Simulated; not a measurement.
# Timings for GaSiNH2ClF: HF and r²SCAN

GaSiNH2ClF (SMILES N=[SiH][Ga]([F])[Cl]) has 7 atoms, and is taken here as neutral and with spin multiplicity 1. A run at the r²SCAN-D4/def2-SVP level (106 basis functions) took 1.1 s, on 2 threads of an Intel Xeon 6975P-C (Granite Rapids).

Neighbour distances include: Ga–Cl 2.11 Å, Ga–Si 2.41 Å, Ga–F 1.81 Å, Si–N 1.61 Å. Single points, run with an electronic-structure code. Each run used 2 threads of an Intel Xeon 6975P-C (Granite Rapids).
- r²SCAN-D4 (def2-SVP, 106 functions; no search from other starts): 1.1 s; energy −2829.67531 hartree, HOMO–LUMO gap 3.71 eV
- HF (STO-3G, 48 functions): 0.20 s; energy −2793.98920 hartree

No ratio is drawn from the two times, since the runs differ in settings.

The r²SCAN-D4/def2-SVP run was launched with `dft run input.yaml --threads 2 --pin off --max-ram 4350MiB --events-out events.jsonl --progress --plain --runs-dir runs`.

Times are wall-clock times, each measured once on a shared host, where other jobs can slow it. The times of the program are those of a development build of December 2026. Unless noted, its times include a search for a lower state from other starts. Results belong to these settings; their convergence is not shown here.
